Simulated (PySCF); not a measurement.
# How long does ωB97X take for C5H9O2?

C5H9O2 (SMILES CC(C)C=C([O-])O) has 16 atoms, and is taken here with a charge of −1 and with spin multiplicity 1. A run at the ωB97X-D3(BJ)/def2-SVPD level (218 basis functions) needed 6.6 s in PySCF, on 1 thread of an AMD EPYC 9R45 (Zen 5). Every run below took under a minute.

Neighbour distances: C–O 1.26 to 1.41 Å, C–C 1.38 to 1.54 Å, O–H 0.96 Å, C–H 1.10 to 1.11 Å. Single points, run with PySCF 2.14.0 (with in-house routines). Settings: density fitting. Each run used 1 thread of an AMD EPYC 9R45 (Zen 5).
- PBE (aug-pcseg-1, 242 functions): 29 s; energy −345.97101 hartree, HOMO–LUMO gap 1.21 eV
- ωB97X-D3(BJ) (def2-SVPD, 218 functions): 6.6 s; energy −346.33497 hartree, HOMO–LUMO gap 7.84 eV

No cost ratio is given, since the runs differ in settings. The highest filled level lies above zero in at least one run, where the extra charge is then held only by the finite basis.

Each time is the wall time of a single run on a host shared with other jobs, which makes it rough. The results hold for the settings shown, and need not be converged.
